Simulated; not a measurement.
# C2H8BCaO: results and run times by method

C2H8BCaO has 13 atoms, and is taken here with a charge of +1 and with spin multiplicity 1. A run at the r²SCAN-D4/def2-SVP level (120 basis functions) finished in 2.6 s, on 2 threads of an Arm Neoverse V2.

Neighbour distances include: Ca–O 2.06 Å, Ca–C 3.13 Å, Ca–B 2.80 Å, C–O 1.43 Å. Single points, computed with an electronic-structure code. Hardware for each run: 2 threads of an Arm Neoverse V2.

| Method | Basis | Energy (hartree) | Wall time | Notes |
| --- | --- | --- | --- | --- |
| r²SCAN-D4 | def2-SVP (120 functions) | −858.09283 | 2.6 s | no search from other starts |
| HF | STO-3G (41 functions) | −847.51743 | 0.18 s |  |

No cost ratio is given, since the runs differ in settings.

The r²SCAN-D4/def2-SVP run was launched with `dft run input.yaml --threads 2 --pin off --max-ram 4350MiB --events-out events.jsonl --progress --plain --runs-dir runs`.

Each time is the wall time of a single run on a host shared with other jobs, which makes it rough. The program was a development build of December 2026, and later builds may differ in speed. Unless noted, its times include a search for a lower state from other starts. The results hold for the settings shown, and need not be converged.
